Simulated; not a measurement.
# What PBEsol and HSE06 cost for Na8Br5Cl3

The system is a periodic cell of composition Na8Br5Cl3. A run at the HSE06 level (64 atoms, 1×1×1 k mesh) finished in 15 s, on one NVIDIA GB200 GPU and 8 threads of an Arm Neoverse V2. Every run below took under a minute.

Cell: 64 atoms, space group P1, edges of 11.622 Å, angles of 90°, 24.53 Å³ per atom. Single point with forces, populations and analysis of states, run with an electronic-structure code. Settings: plane waves to 420 eV with PAW; a 1×1×1 k mesh; no spin polarisation. HSE06 took 15 s on one NVIDIA GB200 GPU and 8 threads of an Arm Neoverse V2. Result: gap 5.59 eV, largest force 0.007 eV/Å.

Starting cell: 64 atoms, space group P1, edges of 11.606 Å, angles of 90°, 24.42 Å³ per atom. Relaxation of the atoms and part of the cell, run with an electronic-structure code. Further output: populations. Settings: plane waves to 420 eV with PAW; a 1×1×1 shifted k mesh; no spin polarisation; symmetry off. PBEsol took 4.6 s on one NVIDIA GB200 GPU and 8 threads of an Arm Neoverse V2. Result: relaxed volume 24.53 Å³/atom, gap 4.77 eV.

The HSE06 run was launched with `dft run in.yaml --threads 8 --pin off --max-ram 118750MiB --runs-dir r --events-out ev --progress --plain --backend cuda --devices 0, --max-vram 170GiB`.

Each time is the wall time of a single run on a host shared with other jobs, which makes it rough. Other jobs may have used the GPU too. The program was a development build of December 2026, and later builds may differ in speed. Gaps are read on the k mesh, which can miss the band edges. The results hold for the settings shown, and need not be converged.
